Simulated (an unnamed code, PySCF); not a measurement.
# C4H3BrF2O2: results and run times by method

C4H3BrF2O2 (SMILES C=C(Br)OC(=O)C(F)F) has 12 atoms, and is taken here as neutral and with spin multiplicity 1.

Neighbour distances include: C–Br 1.90 Å, C–F 1.34 to 1.35 Å, C–O 1.19 to 1.38 Å, C–C 1.32 to 1.54 Å. Single points, computed with the unnamed code. Each run used 4 threads of an Arm Neoverse V1.

| Method | Basis | Energy (hartree) | Wall time | Notes |
| --- | --- | --- | --- | --- |
| r²SCAN-D4 | def2-SVP (159 functions) | −3077.53784 | 2.8 s | no search from other starts |
| HF | STO-3G (61 functions) | −3039.73388 | 0.34 s |  |

No ratio is drawn from the two times, since the runs differ in settings.

Another geometry was used too. Neighbour distances include: C–Br 1.89 Å, C–F 1.34 to 1.35 Å, C–O 1.20 to 1.38 Å, C–C 1.32 to 1.55 Å. TDDFT calculation with polarisability, computed with PySCF 2.14.0 (with in-house routines). Settings: def2-SVPD (237 functions); density fitting; PBE0 (6 singlets and 2 triplets). Result: lowest singlet excitation 5.23 eV, HOMO–LUMO gap 6.15 eV.

The r²SCAN-D4/def2-SVP run was launched with `dft run input.yaml --threads 4 --pin off --max-ram 7830MiB --events-out events.jsonl --progress --plain --runs-dir runs`.

Each time is the wall time of a single run on a host shared with other jobs, which makes it rough. The times of the unnamed code are those of a development build of December 2026. Unless noted, its times include a search for a lower state from other starts. The results hold for the settings shown, and need not be converged.
